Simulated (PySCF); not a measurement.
# How long does CAM-B3LYP take for C5H5Y?

C5H5Y has 11 atoms, and is taken here with a charge of +2 and with spin multiplicity 1. A run at the CAM-B3LYP level (126 basis functions) took 9.5 s in PySCF, on 2 threads of an Arm Neoverse V1, building on an earlier run.

Neighbour distances: Y–C 2.48 Å, C–C 1.42 Å, C–H 1.10 Å. Single points with forces, computed with PySCF 2.14.0. Settings: Y def2-SVP with ECP28, C def2-SVP, H def2-SVP (126 functions); density fitting; started from an earlier run. Hardware for each run: 2 threads of an Arm Neoverse V1.
- BLYP: 7.9 s; energy −230.95337 hartree, HOMO–LUMO gap 2.72 eV
- CAM-B3LYP: 9.5 s; energy −230.92514 hartree, HOMO–LUMO gap 7.01 eV

No cost ratio is given, because of a start from an earlier run.

The CAM-B3LYP run was launched with `OMP_NUM_THREADS=2 python run.py`.

Times are wall-clock times, each measured once on a shared host, where other jobs can slow it. Results belong to these settings; their convergence is not shown here.
